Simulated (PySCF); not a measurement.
# How long does B3LYP take for C10H7F3O?

C10H7F3O (SMILES O=C(C=Cc1ccccc1)C(F)(F)F) has 21 atoms, and is taken here as neutral and with spin multiplicity 1. An NMR calculation at the B3LYP/pcSseg-1 level (273 basis functions) finished in 33 s in PySCF, on 2 threads of an Intel Xeon 6975P-C (Granite Rapids).

Neighbour distances: C–F 1.32 to 1.34 Å, C–O 1.21 Å, C–C 1.35 to 1.54 Å, C–H 1.09 to 1.10 Å. NMR calculations, run with PySCF 2.14.0 (with in-house routines). Settings: pcSseg-1 (273 functions); density fitting. Each run used 2 threads of an Intel Xeon 6975P-C (Granite Rapids).

| Method | Mean C shielding (ppm) | Mean H shielding (ppm) | HOMO–LUMO gap (eV) | Wall time | Notes |
| --- | --- | --- | --- | --- | --- |
| B3LYP | 38.3 | 23.83 | 4.21 | 33 s |  |
| PBE0 | 44.2 | 23.58 | 4.57 | 41 s | also field gradients and a triplet excitation |

No cost ratio is given, since the runs differ in settings.

Times are wall-clock times, each measured once on a shared host, where other jobs can slow it. The results hold for the settings shown, and need not be converged.
